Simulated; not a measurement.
# CH9AlSSi2: results and run times by method

CH9AlSSi2 has 14 atoms, and is taken here as neutral and with spin multiplicity 1. A run at the CCSD(T)/def2-TZVPP level (325 basis functions) finished in 14 min, on 4 threads of an Arm Neoverse V2.

Neighbour distances include: Si–S 2.24 Å, Al–S 2.52 Å, Si–Si 2.33 Å, Al–Si 2.47 Å. Single points, computed with an electronic-structure code. Each one ran with 4 threads of an Arm Neoverse V2.

| Method | Basis | Energy (hartree) | Correlation energy (hartree) | HOMO–LUMO gap (eV) | Dipole (D) | Wall time | Notes |
| --- | --- | --- | --- | --- | --- | --- | --- |
| BLYP-D4 | def2-TZVPP (325 functions) | −1263.19897 | – | 4.34 | – | 2.9 s |  |
| revPBE-D4 | def2-TZVPP (325 functions) | −1262.99822 | – | 4.38 | – | 2.9 s |  |
| B97M-V | def2-TZVPP (325 functions) | −1262.92379 | – | 4.73 | – | 14 s |  |
| r²SCAN-D4 | def2-TZVPP (325 functions) | −1263.09031 | – | 4.80 | 3.57 | 7.0 s | also forces |
| HSE06-D4 | def2-TZVPP (325 functions) | −1262.65307 | – | 5.35 | – | 5.5 s |  |
| PBE0-D4 | def2-TZVPP (325 functions) | −1262.68379 | – | 6.10 | – | 5.5 s |  |
| r²SCANh-D4 | def2-TZVPP (325 functions) | −1263.08288 | – | 5.44 | – | 8.0 s |  |
| B2PLYP | def2-TZVPP (325 functions) | −1262.68179 | – | – | – | 12 s | 21 frozen orbitals |
| MP2 | def2-QZVPP (607 functions) | −1261.29691 | −0.74941 | – | – | 36 s | 21 frozen orbitals |
| RPA@PBE | def2-TZVPP (325 functions) | −1261.72945 | −1.29239 | – | – | 7.0 s | 21 frozen orbitals |
| CCSD(T) | def2-TZVPP (325 functions) | −1261.32072 | −0.81078 | – | – | 14 min | 21 frozen orbitals |

At the same numerical settings on the same kind of machine, B2PLYP/def2-TZVPP took about 4.0 times as long as BLYP-D4/def2-TZVPP, RPA@PBE/def2-TZVPP about 2.4 times and CCSD(T)/def2-TZVPP about 290 times. No ratio to BLYP-D4/def2-TZVPP is drawn for r²SCAN-D4/def2-TZVPP or MP2/def2-QZVPP, since the runs differ in settings.

The CCSD(T)/def2-TZVPP run was launched with `dft run in.yaml --threads 4 --pin off --events-out ev --progress --plain --max-ram 10444MiB`.

Each time is the wall time of a single run on a shared host, where other jobs can slow it. The times of the program are those of a development build of December 2026. Unless noted, its times include a search for a lower state from other starts. The results hold for the settings shown, and need not be converged.
